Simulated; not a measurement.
# The cost of calculations on C6H12

C6H12 (SMILES CC1(C)CCC1) has 18 atoms, and is taken here as neutral and with spin multiplicity 3, which need not be its ground state. A run at the PBE0/def2-SVPD level (216 basis functions) finished in 77 s, on 2 threads of an Arm Neoverse V2. Every run below took under five minutes.

Neighbour distances: C–C 1.53 to 1.56 Å, C–H 1.11 Å. Single point, computed with an electronic-structure code. Settings: def2-SVPD (216 functions); unrestricted. PBE0 took 77 s on 2 threads of an Arm Neoverse V2. Result: energy −235.11307 hartree.

Another geometry was used too. Neighbour distances: C–C 1.52 to 1.55 Å, C–H 1.09 Å. Single point, computed with an electronic-structure code. Settings: def2-SVP (144 functions); unrestricted; no search from other starts. r²SCAN-D4 took 11 s on 2 threads of an Arm Neoverse V2. Result: energy −235.21873 hartree.

The PBE0/def2-SVPD run was launched with `dft run input.yaml --threads 2 --pin off --max-ram 5220MiB --events-out events.jsonl --progress --plain --runs-dir runs`.

Each time is the wall time of a single run on a shared host, where other jobs can slow it. The program was a development build of December 2026, and later builds may differ in speed. Unless noted, its times include a search for a lower state from other starts. The results hold for the settings shown, and need not be converged.
